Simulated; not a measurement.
Timings for WSe2: PBE, CCSD(T) and more

WSe2 has 3 atoms, and is taken here with a charge of +1 and with spin multiplicity 4, which need not be its ground state. A run at the CCSD(T)/def2-TZVP level (136 basis functions) finished in 16 s, on 4 threads of an Intel Xeon Platinum 8488C (Sapphire Rapids), building on an earlier run.

Neighbour distances: W–Se 2.42 Å, Se–Se 2.28 Å. Single points, run with an electronic-structure code. Settings: def2-TZVP (136 functions); unrestricted; no search from other starts; core potential; started from an earlier run. Hardware for each run: 4 threads of an Intel Xeon Platinum 8488C (Sapphire Rapids).

Method      Energy (hartree)  Correlation energy (hartree)  Wall time  Notes
BLYP-D4     −4869.98255       –                             1.6 s
PBE-D4      −4869.24013       –                             1.4 s
B97M-V      −4869.02581       –                             5.5 s
r²SCAN-D4   −4869.92951       –                             3.2 s
B3LYP-D4    −4869.99538       –                             2.8 s
PBE0-D4     −4869.33669       –                             2.6 s
r²SCAN0-D4  −4869.85606       –                             4.1 s
RPA@PBE     −4866.97634       −1.19649                      2.6 s      18 frozen orbitals
CCSD(T)     −4866.68857       −0.82063                      16 s       18 frozen orbitals

No ratio to PBE-D4 is drawn for the higher levels, because of different settings or a start from an earlier run. ⟨S²⟩ of the unrestricted determinant reaches 4.76, against 3.75 for a pure spin state.

The CCSD(T) run was launched with:
    dft run in.yaml --threads 4 --pin off --events-out ev --progress --plain --max-ram 3916MiB

Each time is the wall time of a single run on a host shared with other jobs, which makes it rough. The times of the program are those of a development build of December 2026. Results belong to these settings; their convergence is not shown here.
